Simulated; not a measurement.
# Pb4S3: results and run times by method

Pb4S3 has 7 atoms, and is taken here as neutral and with spin multiplicity 1. A run at the CCSD(T)/def2-SVP level (158 basis functions) needed 91 s, on 4 threads of an Arm Neoverse V1, building on an earlier run. Every run below took under five minutes.

Neighbour distances: Pb–Pb 3.02 to 3.26 Å, Pb–S 2.53 to 2.88 Å. Single points, run with an electronic-structure code. Settings: no search from other starts; core potential; started from an earlier run. Each run used 4 threads of an Arm Neoverse V1.

| Method | Basis | Energy (hartree) | Correlation energy (hartree) | HOMO–LUMO gap (eV) | Dipole (D) | Wall time | Notes |
| --- | --- | --- | --- | --- | --- | --- | --- |
| PBE-D4 | def2-TZVP (311 functions) | −1966.08289 | – | 1.38 | 3.21 | 8.0 s | also forces |
| r²SCAN-D4 | def2-TZVP (311 functions) | −1966.71894 | – | 1.56 | – | 17 s |  |
| HF | def2-TZVP (311 functions) | −1960.21694 | – | 6.06 | – | 16 s |  |
| B3LYP-D4 | def2-TZVP (311 functions) | −1966.77167 | – | 2.24 | – | 17 s |  |
| HSE06-D4 | def2-TZVP (311 functions) | −1966.00624 | – | 1.85 | – | 17 s |  |
| PBE0-D4 | def2-TZVP (311 functions) | −1966.02882 | – | 2.52 | – | 21 s |  |
| MP2 | def2-TZVP (311 functions) | −1962.37202 | −2.15506 | – | – | 26 s | 31 frozen orbitals |
| CCSD(T) | def2-SVP (158 functions) | −1960.64744 | −0.85683 | – | – | 91 s | 31 frozen orbitals |

No ratio to PBE-D4/def2-TZVP is drawn for the higher levels, since the runs differ in settings.

The CCSD(T)/def2-SVP run was launched with `dft run in.yaml --threads 4 --pin off --events-out ev --progress --plain --max-ram 4787MiB`.

Each time is the wall time of a single run on a shared host, where other jobs can slow it. The program was a development build of December 2026, and later builds may differ in speed. Results belong to these settings; their convergence is not shown here.
